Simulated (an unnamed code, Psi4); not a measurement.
Timings for CH8BNSi: HF and PBE0

CH8BNSi has 12 atoms, and is taken here with a charge of +1 and with spin multiplicity 2. A run at the PBE0/def2-SVPD level (148 basis functions) finished in 34 s in Psi4, on 1 thread of an Intel Xeon Platinum 8259CL (Cascade Lake).

Neighbour distances include: Si–N 1.77 Å, C–N 1.46 Å, B–N 1.40 Å, Si–H 1.49 Å. Single point, computed with Psi4 1.11. Settings: def2-SVPD (148 functions); unrestricted; density fitting. PBE0 took 34 s on 1 thread of an Intel Xeon Platinum 8259CL (Cascade Lake). Result: energy −411.22679 hartree.

Another geometry was used too. Neighbour distances include: Si–N 1.76 Å, C–N 1.48 Å, B–N 1.38 Å, Si–H 1.42 Å. Single point, run with the unnamed code. Settings: STO-3G (32 functions); unrestricted HF. Result: energy −405.59803 hartree.

The PBE0/def2-SVPD run was launched with:
    psi4 -n 1 job.inp job.out

Times are wall-clock times, each measured once on a shared host, where other jobs can slow it. The unnamed code was a development build of December 2026. Results belong to these settings; their convergence is not shown here.
